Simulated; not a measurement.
# What PBE and CCSD(T) cost for CClFSi

CClFSi has 4 atoms, and is taken here as neutral and with spin multiplicity 1. A run at the CCSD(T)/def2-TZVPP level (146 basis functions) finished in 6.5 s, on 2 threads of an Intel Xeon 6975P-C (Granite Rapids). Every run below took under ten seconds.

Neighbour distances: C–Cl 1.78 Å, Si–C 1.73 Å, C–F 1.31 Å. Single points, computed with an electronic-structure code. Settings: def2-TZVPP (146 functions). Hardware for each run: 2 threads of an Intel Xeon 6975P-C (Granite Rapids).
- PBE-D4: 0.70 s; energy −887.15541 hartree
- r²SCAN-D4: 1.3 s; energy −887.49626 hartree
- B3LYP-D4: 1.0 s; energy −887.65610 hartree
- PBE0-D4: 0.90 s; energy −887.20610 hartree, HOMO–LUMO gap 3.43 eV
- ωB97M-V: 2.5 s; energy −887.54607 hartree
- CCSD(T) (12 frozen orbitals): 6.5 s; energy −886.44669 hartree, correlation energy −0.74985 hartree

With matching settings and hardware, ωB97M-V took about 1.9 times as long as r²SCAN-D4, and CCSD(T) about 5.0 times. No ratio to r²SCAN-D4 is drawn for PBE0-D4, because of a very short run.

The CCSD(T) run was launched with `dft run in.yaml --threads 2 --pin off --events-out ev --progress --plain --max-ram 4352MiB`.

Times are wall-clock times, each measured once on a host shared with other jobs, which makes it rough. The program was a development build of December 2026, and later builds may differ in speed. Unless noted, its times include a search for a lower state from other starts. The results hold for the settings shown, and need not be converged.
